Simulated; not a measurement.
# The cost of calculations on Li10

Li10 has 10 atoms, and is taken here as neutral and with spin multiplicity 1. A run at the CCSD(T)/def2-TZVPP level (190 basis functions) took 45 s, on 4 threads of an AMD EPYC 9B14, building on an earlier run.

Neighbour distances: Li–Li 2.79 to 3.12 Å. Single points, run with an electronic-structure code. Settings: no search from other starts. Each one ran with 4 threads of an AMD EPYC 9B14.

| Method | Basis | Energy (hartree) | Correlation energy (hartree) | HOMO–LUMO gap (eV) | Wall time | Notes |
| --- | --- | --- | --- | --- | --- | --- |
| PBE | def2-TZVP (140 functions) | −74.97738 | – | 0.79 | 1.1 s | started from an earlier run |
| revPBE | def2-TZVP (140 functions) | −75.20413 | – | 0.80 | 1.0 s | started from an earlier run |
| r²SCAN | def2-TZVP (140 functions) | −75.13869 | – | 0.88 | 2.3 s | started from an earlier run; also forces |
| HF | STO-3G (50 functions) | −73.36092 | – | 4.94 | 0.20 s |  |
| HSE06 | def2-TZVP (140 functions) | −75.00558 | – | 1.05 | 1.5 s | started from an earlier run |
| PBE0 | def2-TZVP (140 functions) | −75.01549 | – | 1.68 | 1.2 s | started from an earlier run |
| r²SCANh | def2-TZVP (140 functions) | −75.13583 | – | 1.21 | 2.2 s | started from an earlier run |
| B2PLYP | def2-TZVP (140 functions) | −75.09731 | – | – | 1.7 s | no frozen orbitals; started from an earlier run |
| MP2 | def2-TZVP (140 functions) | −74.90288 | −0.44494 | – | 0.80 s | no frozen orbitals; started from an earlier run |
| RPA@PBE | def2-TZVP (140 functions) | −75.38187 | −0.95310 | – | 2.3 s | no frozen orbitals; started from an earlier run |
| CCSD(T) | def2-TZVPP (190 functions) | −75.03364 | −0.57195 | – | 45 s | no frozen orbitals; started from an earlier run |

No ratio to PBE/def2-TZVP is drawn for the higher levels, because of different settings or a start from an earlier run.

The CCSD(T)/def2-TZVPP run was launched with `dft run in.yaml --threads 4 --pin off --events-out ev --progress --plain --max-ram 3916MiB`.

Each time is the wall time of a single run on a shared host, where other jobs can slow it. The times of the program are those of a development build of December 2026. Results belong to these settings; their convergence is not shown here.
